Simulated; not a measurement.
# What HF and r²SCAN cost for C4H7BN2

C4H7BN2 (SMILES Bc1n[nH]cc1C) has 14 atoms, and is taken here as neutral and with spin multiplicity 1. A run at the r²SCAN-D4/def2-SVP level (133 basis functions) needed 3.6 s, on 2 threads of an Arm Neoverse V2. Every run below took under ten seconds.

Neighbour distances include: N–N 1.32 Å, C–N 1.34 to 1.36 Å, C–C 1.37 to 1.49 Å, B–C 1.53 Å. Single points, run with an electronic-structure code. Each run used 2 threads of an Arm Neoverse V2.
- r²SCAN-D4 (def2-SVP, 133 functions; no search from other starts): 3.6 s; energy −290.57219 hartree, HOMO–LUMO gap 4.07 eV
- HF (STO-3G, 42 functions): 0.26 s; energy −285.51307 hartree

No cost ratio is given, since the runs differ in settings.

The r²SCAN-D4/def2-SVP run was launched with `dft run input.yaml --threads 2 --pin off --max-ram 5220MiB --events-out events.jsonl --progress --plain --runs-dir runs`.

Times are wall-clock times, each measured once on a shared host, where other jobs can slow it. The program was a development build of December 2026, and later builds may differ in speed. Unless noted, its times include a search for a lower state from other starts. Results belong to these settings; their convergence is not shown here.
